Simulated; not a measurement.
# How long does r²SCAN take for CH8GaNO?

CH8GaNO (SMILES C[OH+][GaH2-][NH2]) has 12 atoms, and is taken here as neutral and with spin multiplicity 1. A run at the r²SCAN-D4/def2-SVP level (114 basis functions) took 1.8 s, on 2 threads of an Arm Neoverse V2. Every run below took under ten seconds.

Neighbour distances include: Ga–O 2.10 Å, Ga–N 1.85 Å, C–O 1.42 Å, Ga–H 1.55 Å. Single points, computed with an electronic-structure code. Each one ran with 2 threads of an Arm Neoverse V2.
- r²SCAN-D4 (def2-SVP, 114 functions; no search from other starts): 1.8 s; energy −2097.26710 hartree
- HF (STO-3G, 41 functions): 0.22 s; energy −2070.53575 hartree

No cost ratio is given, since the runs differ in settings.

The r²SCAN-D4/def2-SVP run was launched with `dft run input.yaml --threads 2 --pin off --max-ram 4350MiB --events-out events.jsonl --progress --plain --runs-dir runs`.

Each time is the wall time of a single run on a host shared with other jobs, which makes it rough. The program was a development build of December 2026, and later builds may differ in speed. Unless noted, its times include a search for a lower state from other starts. The results hold for the settings shown, and need not be converged.
